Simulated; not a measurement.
# What HF and r²SCAN cost for C6H5FOS

C6H5FOS (SMILES Cc1cc(=O)cc(F)s1) has 14 atoms, and is taken here as neutral and with spin multiplicity 1. A run at the r²SCAN-D4/def2-SVP level (155 basis functions) finished in 2.5 s, on 4 threads of an Arm Neoverse V1. Every run below took under ten seconds.

Neighbour distances include: C–S 1.74 to 1.75 Å, C–F 1.34 Å, C–O 1.22 Å, C–C 1.34 to 1.49 Å. Single points, run with an electronic-structure code. Hardware for each run: 4 threads of an Arm Neoverse V1.
- r²SCAN-D4 (def2-SVP, 155 functions; no search from other starts): 2.5 s; energy −804.21773 hartree
- HF (STO-3G, 54 functions): 0.26 s; energy −792.35028 hartree

No cost ratio is given, since the runs differ in settings.

The r²SCAN-D4/def2-SVP run was launched with `dft run input.yaml --threads 4 --pin off --max-ram 7830MiB --events-out events.jsonl --progress --plain --runs-dir runs`.

Times are wall-clock times, each measured once on a host shared with other jobs, which makes it rough. The times of the program are those of a development build of December 2026. Unless noted, its times include a search for a lower state from other starts. Results belong to these settings; their convergence is not shown here.
